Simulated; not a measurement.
Rb3Sr2P3: results and run times by method

The system is a crystal of composition Rb3Sr2P3. A run at the r²SCAN level (8 atoms, 6×6×6 k mesh) took 69 s, on 1 thread of an Arm Neoverse V1. Every run below took under five minutes.

Cell: 8 atoms, space group R32, edges of 6.300 Å, angles of 90.8°, 31.24 Å³ per atom. Single points with forces and stress, computed with an electronic-structure code. Settings: a 6×6×6 k mesh; no spin polarisation. Hardware for each run: 1 thread of an Arm Neoverse V1.

Method  Basis        Gap (eV)  Pressure (GPa)  Largest force (eV/Å)  Wall time
PBE     PAW, 420 eV  none      0.0             0.004                 33 s
r²SCAN  PAW, 500 eV  none      −0.5            0.061                 69 s

No cost ratio is given, since the runs differ in settings.

The r²SCAN run was launched with:
    dft run input.yaml --threads 1 --pin off --max-ram 2560MiB --backend cpu --events-out ev --progress --plain --runs-dir out

Each time is the wall time of a single run on a shared host, where other jobs can slow it. The times of the program are those of a development build of December 2026. Results belong to these settings; their convergence is not shown here.
